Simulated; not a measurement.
# Timings for Mo3S7: PBE, MP2 and more

Mo3S7 has 10 atoms, and is taken here with a charge of −1 and with spin multiplicity 2. A run at the MP2/def2-SVPD level (291 basis functions) took 51 s, on 6 threads of an Intel Xeon at 2.7 GHz, building on an earlier run. Every run below took under a minute.

Neighbour distances: Mo–Mo 2.54 to 2.59 Å, Mo–S 2.14 to 2.45 Å, S–S 2.10 Å. Single points, run with an electronic-structure code. Settings: unrestricted; core potential; started from an earlier run. Each one ran with 6 threads of an Intel Xeon at 2.7 GHz.
- LDA (def2-SVP, 219 functions; no search from other starts): 5.0 s; energy −2981.79567 hartree
- PBE-D4 (def2-SVP, 219 functions): 35 s; energy −2990.59104 hartree
- r²SCAN-D4 (def2-SVP, 219 functions; no search from other starts): 28 s; energy −2991.58105 hartree
- PBE0-D4 (def2-SVP, 219 functions; no search from other starts): 21 s; energy −2990.60983 hartree
- MP2 (def2-SVPD, 291 functions; 35 frozen orbitals; no search from other starts): 51 s; energy −2986.91410 hartree, correlation energy −2.20225 hartree

No ratio to PBE-D4/def2-SVP is drawn for r²SCAN-D4/def2-SVP, PBE0-D4/def2-SVP or MP2/def2-SVPD, since the runs differ in settings. ⟨S²⟩ of the unrestricted determinant reaches 3.06, against 0.75 for a pure spin state.

The MP2/def2-SVPD run was launched with `dft run in.yaml --threads 6 --pin off --events-out ev --progress --plain --max-ram 7833MiB`.

Times are wall-clock times, each measured once on a host shared with other jobs, which makes it rough. The times of the program are those of a development build of December 2026. Unless noted, its times include a search for a lower state from other starts. Results belong to these settings; their convergence is not shown here.
